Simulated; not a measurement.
# Timings for C14H10N2O4W: PBE, PBE0 and more

C14H10N2O4W has 31 atoms, and is taken here with a charge of −1 and with spin multiplicity 2. A run at the PBE0-D4/def2-TZVP level (720 basis functions) needed 13 s, on one NVIDIA H100 GPU and 2 threads of an AMD EPYC 7R13 (Zen 3). Every run below took under a minute.

Neighbour distances include: W–N 2.23 Å, W–C 2.04 Å, C–O 1.16 Å, C–N 1.36 Å. Single points, computed with an electronic-structure code. Settings: def2-TZVP (720 functions); unrestricted; no search from other starts; density fitting; core potential. Each one ran with one NVIDIA H100 GPU and 2 threads of an AMD EPYC 7R13 (Zen 3).

| Method | Energy (hartree) | Wall time | Notes |
| --- | --- | --- | --- |
| PBE-D4 | −1016.52158 | 9.1 s | started from an earlier run |
| revPBE-D4 | −1017.47471 | 13 s | started from an earlier run |
| r²SCAN-D4 | −1017.07420 | 13 s | started from an earlier run |
| LC-ωPBE | −1016.77600 | 14 s | started from an earlier run |
| PBE0-D4 | −1016.43953 | 13 s |  |
| ωB97X-V | −1017.13584 | 17 s | started from an earlier run |

No ratio to PBE-D4 is drawn for the higher levels, because of different settings or a start from an earlier run. The highest filled level lies above zero in at least one run, where the extra charge is then held only by the finite basis.

The PBE0-D4 run was launched with `dft run in.yaml --threads 2 --pin off --events-out ev --progress --plain --max-ram 20480MiB --backend cuda --devices 0, --max-vram 18GiB`.

Each time is the wall time of a single run on a shared host, where other jobs can slow it. Other jobs may have used the GPU too. The program was a development build of December 2026, and later builds may differ in speed. The results hold for the settings shown, and need not be converged.
